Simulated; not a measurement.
# Timings for Ga96N95Cl: PBE and HSE06

The system is a supercell of composition Ga96N95Cl. A run at the HSE06 level (192 atoms, 1×1×1 shifted k mesh) needed 3.8 min, on one NVIDIA GB200 GPU and 8 threads of an Arm Neoverse V2.

Cell: 192 atoms, edges of 12.731, 16.538 and 10.371 Å, angles of 90°, 11.37 Å³ per atom. Single point with forces, populations and analysis of states, computed with an electronic-structure code. Settings: plane waves to 420 eV with PAW; a 1×1×1 shifted k mesh; no spin polarisation; symmetry off. HSE06 took 3.8 min on one NVIDIA GB200 GPU and 8 threads of an Arm Neoverse V2. Result: gap 0.76 eV, largest force 0.100 eV/Å.

At one k point in this cell, the results of HSE06 may be off.

Another structure of this composition, at the start: 192 atoms, edges of 12.874, 12.874 and 15.731 Å, angles of 90°, 90° and 120°, 11.76 Å³ per atom. Relaxation of the atoms, computed with an electronic-structure code. Settings: plane waves to 420 eV with PAW (an earlier set); a 1×1×1 k mesh; no spin polarisation. PBE took 11 s on one NVIDIA H100 GPU and 4 threads of an AMD EPYC 7R13 (Zen 3). Result: gap 1.64 eV.

The HSE06 run was launched with `dft run in.yaml --threads 8 --pin off --max-ram 118750MiB --runs-dir r --events-out ev --progress --plain --backend cuda --devices 0, --max-vram 170GiB`.

Each time is the wall time of a single run on a host shared with other jobs, which makes it rough. Other jobs may have used the GPU too. The times of the program are those of a development build of December 2026. Gaps lie between the cell's highest filled and lowest empty level on the k mesh. The results hold for the settings shown, and need not be converged.
